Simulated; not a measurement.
K16Ta15O48: results and run times by method

The system is a supercell of composition K16Ta15O48 with a charge of −4 per cell. A run at the r²SCAN level (79 atoms, 1×1×1 k mesh) needed 19 s, on one NVIDIA H100 GPU and 4 threads of an AMD EPYC 7R13 (Zen 3). Every run below took under a minute.

Cell: 79 atoms, edges of 11.379 Å, angles of 60°, 13.19 Å³ per atom. Single points with forces, computed with an electronic-structure code. Settings: spin-polarised; total moment held. Each run used one NVIDIA H100 GPU and 4 threads of an AMD EPYC 7R13 (Zen 3).

Method  Basis                         k mesh         Gap (eV)  Largest force (eV/Å)  Net moment (μB)  Wall time
PBE     PAW (an earlier set), 420 eV  1×1×1 shifted  0.25      0.262                 1.00             15 s
r²SCAN  PAW (an earlier set), 500 eV  1×1×1          0.76      0.804                 1.00             19 s

No ratio is drawn from the two times, since the runs differ in settings.

Times are wall-clock times, each measured once on a host shared with other jobs, which makes it rough. Other jobs may have used the GPU too. The times of the program are those of a development build of December 2026. With spin, its times can include a search for a lower state. Gaps lie between the cell's highest filled and lowest empty level on the k mesh. Results belong to these settings; their convergence is not shown here.
